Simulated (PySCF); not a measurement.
# How long does B3LYP take for C4H5NS?

C4H5NS (SMILES CC1(C#N)CS1) has 11 atoms, and is taken here as neutral and with spin multiplicity 1. An NMR calculation at the B3LYP/pcSseg-1 level (134 basis functions) finished in 17 s in PySCF, on 1 thread of an Arm Neoverse V2. Every run below took under a minute.

Neighbour distances: C–S 1.80 to 1.83 Å, C–N 1.14 Å, C–C 1.43 to 1.51 Å, C–H 1.08 to 1.09 Å. NMR calculations, run with PySCF 2.14.0 (with in-house routines). Settings: pcSseg-1 (134 functions); density fitting. Each run used 1 thread of an Arm Neoverse V2.

| Method | Mean C shielding (ppm) | Mean H shielding (ppm) | HOMO–LUMO gap (eV) | Wall time | Notes |
| --- | --- | --- | --- | --- | --- |
| B3LYP | 127.2 | 29.66 | 5.84 | 17 s |  |
| PBE0 | 132.5 | 29.53 | 6.30 | 10 s | also field gradients |

No cost ratio is given, since the runs differ in settings.

Times are wall-clock times, each measured once on a host shared with other jobs, which makes it rough. Results belong to these settings; their convergence is not shown here.
